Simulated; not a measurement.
# The cost of calculations on C2H3MgO

C2H3MgO has 7 atoms, and is taken here with a charge of −1 and with spin multiplicity 1. A run at the CCSD(T)/def2-TZVPPD level (200 basis functions) needed 2.2 min, on 2 threads of an Arm Neoverse V2.

Neighbour distances: Mg–C 2.02 to 2.22 Å, C–O 1.14 Å, Mg–H 1.76 Å, C–H 1.10 Å. Single points, computed with an electronic-structure code. Settings: def2-TZVPPD (200 functions). Each one ran with 2 threads of an Arm Neoverse V2.

| Method | Energy (hartree) | Correlation energy (hartree) | HOMO–LUMO gap (eV) | Wall time | Notes |
| --- | --- | --- | --- | --- | --- |
| PBE-D4 | −353.01405 | – | – | 3.2 s |  |
| r²SCAN-D4 | −353.20195 | – | – | 5.5 s |  |
| B3LYP-D4 | −353.34918 | – | – | 4.2 s |  |
| PBE0-D4 | −353.02248 | – | 2.82 | 4.0 s |  |
| ωB97M-V | −353.23767 | – | – | 13 s |  |
| CCSD(T) | −352.75604 | −0.84432 | – | 2.2 min | 4 frozen orbitals |

With matching settings and hardware, r²SCAN-D4 took about 1.7 times as long as PBE-D4, ωB97M-V about 4.1 times and CCSD(T) about 42 times. The highest filled level lies above zero in at least one run, where the extra charge is then held only by the finite basis.

The CCSD(T) run was launched with `dft run in.yaml --threads 2 --pin off --events-out ev --progress --plain --max-ram 4352MiB`.

Each time is the wall time of a single run on a host shared with other jobs, which makes it rough. The times of the program are those of a development build of December 2026. Unless noted, its times include a search for a lower state from other starts. Results belong to these settings; their convergence is not shown here.
